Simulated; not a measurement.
# Timings for SiN2H4Cl: RPBE and MP2

SiN2H4Cl has 8 atoms, and is taken here with a charge of −1 and with spin multiplicity 1. A run at the MP2/aug-cc-pVDZ level (136 basis functions) took 2.8 s, on 4 threads of an Arm Neoverse V1.

Neighbour distances: Si–Cl 2.07 Å, Si–N 1.70 to 1.74 Å, Si–H 1.47 Å, N–H 1.01 to 1.02 Å. Single points, run with an electronic-structure code. Settings: aug-cc-pVDZ (136 functions). Each one ran with 4 threads of an Arm Neoverse V1.

| Method | Energy (hartree) | Correlation energy (hartree) | Wall time | Notes |
| --- | --- | --- | --- | --- |
| RPBE-D3(BJ) | −861.68385 | – | 4.5 s |  |
| MP2 | −860.38316 | −0.63682 | 2.8 s | 12 frozen orbitals; also forces |

No ratio is drawn from the two times, since the runs differ in settings.

The MP2 run was launched with `dft run in.yaml --threads 4 --pin off --events-out ev --progress --plain --max-ram 10444MiB`.

Times are wall-clock times, each measured once on a host shared with other jobs, which makes it rough. The times of the program are those of a development build of December 2026. Unless noted, its times include a search for a lower state from other starts. The results hold for the settings shown, and need not be converged.
